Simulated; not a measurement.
# Timings for CH3AlFIn: HF and r²SCAN

CH3AlFIn has 7 atoms, and is taken here as neutral and with spin multiplicity 1. A run at the r²SCAN-D4/def2-SVP level (87 basis functions) finished in 6.0 s, on 1 thread of an AMD EPYC (Zen 3). Every run below took under ten seconds.

Neighbour distances include: In–Al 3.26 Å, In–C 2.44 Å, Al–F 1.71 Å, Al–C 1.94 Å. Single points, run with an electronic-structure code. Each one ran with 1 thread of an AMD EPYC (Zen 3).

| Method | Basis | Energy (hartree) | HOMO–LUMO gap (eV) | Wall time | Notes |
| --- | --- | --- | --- | --- | --- |
| r²SCAN-D4 | def2-SVP (87 functions) | −572.17152 | 2.74 | 6.0 s | no search from other starts; core potential |
| HF | STO-3G (49 functions) | −6059.05864 | – | 1.9 s |  |

No ratio is drawn from the two times, since the runs differ in settings.

The r²SCAN-D4/def2-SVP run was launched with `dft run input.yaml --threads 1 --pin off --max-ram 2610MiB --events-out events.jsonl --progress --plain --runs-dir runs`.

Each time is the wall time of a single run on a host shared with other jobs, which makes it rough. The times of the program are those of a development build of December 2026. Unless noted, its times include a search for a lower state from other starts. Results belong to these settings; their convergence is not shown here.
